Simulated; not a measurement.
The cost of calculations on C5H15MoNO4

C5H15MoNO4 (SMILES C[N]=[Mo]([O]C)([O]C)([O]C)[O]C) has 26 atoms, and is taken here as neutral and with spin multiplicity 1. A run at the CCSD(T)/def2-TZVPP level (576 basis functions) needed 1.7 min, on one NVIDIA H100 GPU and 11 threads of an AMD EPYC 7R13 (Zen 3). Every run below took under five minutes.

Neighbour distances include: Mo–O 1.87 to 1.93 Å, Mo–N 1.70 Å, C–O 1.39 to 1.40 Å, C–N 1.41 Å. Single points, computed with an electronic-structure code. Settings: core potential. Each run used one NVIDIA H100 GPU and 11 threads of an AMD EPYC 7R13 (Zen 3).

Method      Basis                        Energy (hartree)  Correlation energy (hartree)  HOMO–LUMO gap (eV)  Dipole (D)  Wall time  Notes
LDA         def2-TZVPP (576 functions)   −619.20821        –                             3.04                –           3.0 s
revPBE-D4   def2-TZVPP (576 functions)   −623.72022        –                             3.05                –           3.1 s
B97M-V      def2-TZVPP (576 functions)   −623.67310        –                             3.41                –           3.5 s
r²SCAN-D4   def2-TZVPP (576 functions)   −623.51771        –                             3.33                1.67        4.2 s      also forces
HSE06-D4    def2-TZVPP (576 functions)   −623.09064        –                             4.36                –           3.5 s
PBE0-D4     def2-TZVPP (576 functions)   −623.12056        –                             5.13                –           2.5 s
r²SCAN0-D4  def2-TZVPP (576 functions)   −623.35639        –                             5.36                –           3.4 s
PBE-QIDH    def2-TZVPP (576 functions)   −622.96577        –                             –                   –           3.9 s      10 frozen orbitals
MP2         def2-QZVPP (1101 functions)  −622.63539        −2.87209                      –                   –           8.5 s      10 frozen orbitals
RPA@PBE     def2-TZVPP (576 functions)   −623.65185        −4.08973                      –                   –           5.0 s      10 frozen orbitals
CCSD(T)     def2-TZVPP (576 functions)   −622.52615        −2.79483                      –                   –           1.7 min    10 frozen orbitals

No ratio to LDA/def2-TZVPP is drawn for the higher levels, because of different settings or a GPU on a shared host.

The CCSD(T)/def2-TZVPP run was launched with:
    dft run in.yaml --threads 11 --pin off --events-out ev --progress --plain --max-ram 174080MiB --backend cuda --devices 0, --max-vram 75GiB

Each time is the wall time of a single run on a shared host, where other jobs can slow it. The program was a development build of December 2026, and later builds may differ in speed. Unless noted, its times include a search for a lower state from other starts. The results hold for the settings shown, and need not be converged.
